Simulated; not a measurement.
Timings for WHO2Cl3: MP2 and CCSD(T)

WHO2Cl3 has 7 atoms, and is taken here as neutral and with spin multiplicity 1. A run at the CCSD(T)/def2-SVP level (119 basis functions) took 29 s, on 2 threads of an Arm Neoverse V1.

Neighbour distances: W–Cl 2.27 Å, W–O 1.69 to 1.70 Å, Cl–H 1.29 Å. No bond of normal length joins HCl and WO2Cl2, which come within 2.35 Å. Single points, computed with an electronic-structure code. Settings: core potential. Each one ran with 2 threads of an Arm Neoverse V1.

Method   Basis                       Energy (hartree)  Correlation energy (hartree)  Wall time  Notes
MP2      def2-TZVPP (258 functions)  −1597.07704       −1.58961                      10 s       17 frozen orbitals
CCSD(T)  def2-SVP (119 functions)    −1595.99632       −1.21211                      29 s       17 frozen orbitals

No ratio is drawn from the two times, since the runs differ in settings.

The CCSD(T)/def2-SVP run was launched with:
    dft run input.yaml --threads 2 --pin off --max-ram 5220MiB --events-out events.jsonl --progress --plain --runs-dir runs

Each time is the wall time of a single run on a host shared with other jobs, which makes it rough. The times of the program are those of a development build of December 2026. Unless noted, its times include a search for a lower state from other starts. The results hold for the settings shown, and need not be converged.
